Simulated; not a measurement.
# What PBE and r²SCAN cost for Rb2BeRuN3

The system is a crystal of composition Rb2BeRuN3. A run at the r²SCAN level (7 atoms, 8×8×6 k mesh) took 8.7 min, on 1 thread of an Arm Neoverse N1.

Cell: 7 atoms, space group P4mm, edges of 4.065, 4.065 and 6.713 Å, angles of 90°, 15.85 Å³ per atom. Single points with forces, stress and populations, run with an electronic-structure code. Settings: an 8×8×6 k mesh; spin-polarised. Each one ran with 1 thread of an Arm Neoverse N1.
- PBE (plane waves to 420 eV with PAW; also DOS and fields on a grid): 6.8 min; no gap, pressure 0.0 GPa, largest force 0.003 eV/Å, net moment 1.06 μB
- r²SCAN (plane waves to 500 eV with PAW): 8.7 min; no gap, pressure −1.3 GPa, largest force 0.180 eV/Å, net moment 0.82 μB

No cost ratio is given, since the runs differ in settings.

The r²SCAN run was launched with `dft run input.yaml --threads 1 --pin off --max-ram 2560MiB --backend cpu --events-out ev --progress --plain --runs-dir out`.

Times are wall-clock times, each measured once on a host shared with other jobs, which makes it rough. The program was a development build of December 2026, and later builds may differ in speed. With spin, its times can include a search for a lower state. Some runs may not have reached the lowest state. Results belong to these settings; their convergence is not shown here.
